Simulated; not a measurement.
# How long does CCSD(T) take for CH4LiNSi?

CH4LiNSi has 8 atoms, and is taken here as neutral and with spin multiplicity 1. A run at the CCSD(T)/def2-TZVPP level (179 basis functions) finished in 28 s, on 2 threads of an Intel Xeon Platinum 8488C (Sapphire Rapids).

Neighbour distances include: Si–N 1.64 Å, Si–C 1.74 Å, Li–Si 2.37 Å, Li–N 1.87 Å. Single points, computed with an electronic-structure code. Settings: def2-TZVPP (179 functions). Each one ran with 2 threads of an Intel Xeon Platinum 8488C (Sapphire Rapids).
- PBE-D4: 1.5 s; energy −392.04662 hartree
- r²SCAN-D4: 2.6 s; energy −392.25102 hartree
- B3LYP-D4: 3.3 s; energy −392.37706 hartree
- PBE0-D4: 2.6 s; energy −392.08243 hartree, HOMO–LUMO gap 4.80 eV
- ωB97M-V: 7.5 s; energy −392.26517 hartree
- CCSD(T) (7 frozen orbitals): 28 s; energy −391.67567 hartree, correlation energy −0.60125 hartree

At the same numerical settings on the same kind of machine, r²SCAN-D4 took about 1.7 times as long as PBE-D4, ωB97M-V about 5.0 times and CCSD(T) about 18 times.

The CCSD(T) run was launched with `dft run in.yaml --threads 2 --pin off --events-out ev --progress --plain --max-ram 4352MiB`.

Each time is the wall time of a single run on a shared host, where other jobs can slow it. The program was a development build of December 2026, and later builds may differ in speed. Unless noted, its times include a search for a lower state from other starts. Results belong to these settings; their convergence is not shown here.
